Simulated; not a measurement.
The cost of calculations on GdZrO3

The system is a crystal of composition GdZrO3. A run at the r²SCAN level (5 atoms, 12×12×6 k mesh) finished in 3.9 min, on 1 thread of an Arm Neoverse V1.

Starting cell: 5 atoms, space group P3m1, edges of 3.650, 3.650 and 5.900 Å, angles of 90°, 90° and 120°, 13.61 Å³ per atom. Relaxation of cell and atoms, computed with an electronic-structure code. Further output: populations. Settings: plane waves to 420 eV with PAW; a 4×4×2 k mesh; spin-polarised. PBE took 41 s on 1 thread of an Arm Neoverse V1. Result: relaxed volume 13.26 Å³/atom, no gap, net moment 6.64 μB.

Another cell: 5 atoms, space group P3m1, edges of 3.641, 3.641 and 5.786 Å, angles of 90°, 90° and 120°, 13.28 Å³ per atom. Single point with forces, stress and populations, computed with an electronic-structure code. Settings: plane waves to 500 eV with PAW; a 12×12×6 k mesh; spin-polarised. r²SCAN took 3.9 min on 1 thread of an Arm Neoverse V1. Result: no gap, pressure −3.0 GPa, largest force 0.245 eV/Å, net moment 6.89 μB.

The r²SCAN run was launched with:
    dft run input.yaml --threads 1 --pin off --max-ram 2560MiB --backend cpu --events-out ev --progress --plain --runs-dir out

Each time is the wall time of a single run on a shared host, where other jobs can slow it. The times of the program are those of a development build of December 2026. With spin, its times can include a search for a lower state. The 4×4×2 mesh is coarse, and a denser one would cost more. Some runs may not have reached the lowest state. Results belong to these settings; their convergence is not shown here.
